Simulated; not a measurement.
# What PBE and PBE0 cost for C27H14N2S8

C27H14N2S8 (SMILES CN(C)c1cc2sc(-c3cc4sc(-c5cc6sc(-c7cc8sc(C#N)cc8s7)cc6s5)cc4s3)cc2s1) has 51 atoms, and is taken here as neutral and with spin multiplicity 1. A run at the PBE0-D4/def2-SVP level (620 basis functions) needed 14 s, on one NVIDIA H100 GPU and 2 threads of an AMD EPYC 7R13 (Zen 3), building on an earlier run. Every run below took under a minute.

Neighbour distances: C–S 1.73 to 1.77 Å, C–N 1.17 to 1.45 Å, C–C 1.39 to 1.44 Å, C–H 1.09 to 1.11 Å. Single points, computed with an electronic-structure code. Settings: def2-SVP (620 functions); no search from other starts; density fitting; started from an earlier run. Hardware for each run: one NVIDIA H100 GPU and 2 threads of an AMD EPYC 7R13 (Zen 3).

| Method | Energy (hartree) | HOMO–LUMO gap (eV) | Dipole (D) | Wall time | Notes |
| --- | --- | --- | --- | --- | --- |
| PBE-D4 | −4327.85892 | 1.29 | 14.60 | 12 s | also forces |
| r²SCAN-D4 | −4329.68814 | 1.39 | 14.98 | 12 s | also forces |
| PBE0-D4 | −4328.15523 | 2.45 | – | 14 s |  |

No ratio to PBE-D4 is drawn for r²SCAN-D4 or PBE0-D4, because of different settings or a start from an earlier run. A busy host probably lengthened the run of PBE0-D4.

The PBE0-D4 run was launched with `dft run in.yaml --threads 2 --pin off --events-out ev --progress --plain --max-ram 32768MiB --backend cuda --devices 0, --max-vram 18GiB`.

Each time is the wall time of a single run on a host shared with other jobs, which makes it rough. Other jobs may have used the GPU too. The program was a development build of December 2026, and later builds may differ in speed. The results hold for the settings shown, and need not be converged.
